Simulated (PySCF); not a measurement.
What mPW1PW91 and PBE0 cost for C4H8O3S

C4H8O3S (SMILES C=C(OC)S(C)(=O)=O) has 16 atoms, and is taken here as neutral and with spin multiplicity 1. A TDDFT calculation at the PBE0/def2-SVPD level (240 basis functions) finished in 45 s in PySCF, on 1 thread of an Arm Neoverse V1. Every run below took under a minute.

Neighbour distances include: S–O 1.44 Å, C–S 1.81 to 1.82 Å, C–O 1.35 to 1.42 Å, C–C 1.32 Å. NMR calculation with field gradients, run with PySCF 2.14.0 (with in-house routines). Settings: MINI (52 functions); density fitting. mPW1PW91 took 9.2 s on 1 thread of an Arm Neoverse N1. Result: mean C shielding 145.6 ppm, mean H shielding 27.06 ppm, HOMO–LUMO gap 6.78 eV.

Neighbour distances include: S–O 1.44 Å, C–S 1.81 to 1.82 Å, C–O 1.35 to 1.42 Å, C–C 1.32 Å. TDDFT calculation with polarisability, computed with PySCF 2.14.0 (with in-house routines). Settings: def2-SVPD (240 functions); density fitting. PBE0 (6 singlets and 2 triplets) took 45 s on 1 thread of an Arm Neoverse V1. Result: lowest singlet excitation 6.50 eV, HOMO–LUMO gap 7.18 eV.

Each time is the wall time of a single run on a host shared with other jobs, which makes it rough. The results hold for the settings shown, and need not be converged.
